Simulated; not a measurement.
# Timings for CH2Ge3: HF and r²SCAN

CH2Ge3 (SMILES [Ge]1[CH]2[GeH]=[Ge]12) has 6 atoms, and is taken here as neutral and with spin multiplicity 3, which need not be its ground state. A run at the r²SCAN-D4/def2-SVP level (120 basis functions) finished in 6.0 s, on 2 threads of an Arm Neoverse V2. Every run below took under ten seconds.

Neighbour distances: Ge–Ge 2.56 to 2.59 Å, Ge–C 1.89 to 2.08 Å, Ge–H 1.66 Å, C–H 1.09 Å. Single points, computed with an electronic-structure code. Settings: unrestricted. Each one ran with 2 threads of an Arm Neoverse V2.
- r²SCAN-D4 (def2-SVP, 120 functions; no search from other starts): 6.0 s; energy −6269.37668 hartree
- HF (STO-3G, 61 functions): 4.2 s; energy −6193.65490 hartree

No cost ratio is given, since the runs differ in settings.

The r²SCAN-D4/def2-SVP run was launched with `dft run input.yaml --threads 2 --pin off --max-ram 4350MiB --events-out events.jsonl --progress --plain --runs-dir runs`.

Each time is the wall time of a single run on a host shared with other jobs, which makes it rough. The times of the program are those of a development build of December 2026. Unless noted, its times include a search for a lower state from other starts. Results belong to these settings; their convergence is not shown here.
